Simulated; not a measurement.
# BeSe: results and run times by method

The system is a periodic cell of composition BeSe. A run at the r²SCAN level (64 atoms, 1×1×1 shifted k mesh) finished in 53 s, on 7 threads of an Arm Neoverse V2.

Cell: 64 atoms, space group P1, edges of 10.094 Å, angles of 90°, 16.07 Å³ per atom. Single points with forces, populations and analysis of states, computed with an electronic-structure code. Settings: a 1×1×1 shifted k mesh; no spin polarisation; symmetry off. Hardware for each run: 7 threads of an Arm Neoverse V2.

| Method | Basis | Gap (eV) | Largest force (eV/Å) | Wall time |
| --- | --- | --- | --- | --- |
| PBE | PAW, 420 eV | 2.96 | 4.437 | 32 s |
| r²SCAN | PAW, 500 eV | 3.43 | 4.491 | 53 s |

No ratio is drawn from the two times, since the runs differ in settings. The forces show that the atoms are well away from equilibrium.

Times are wall-clock times, each measured once on a host shared with other jobs, which makes it rough. The program was a development build of December 2026, and later builds may differ in speed. Gaps are read on the k mesh, which can miss the band edges. The results hold for the settings shown, and need not be converged.
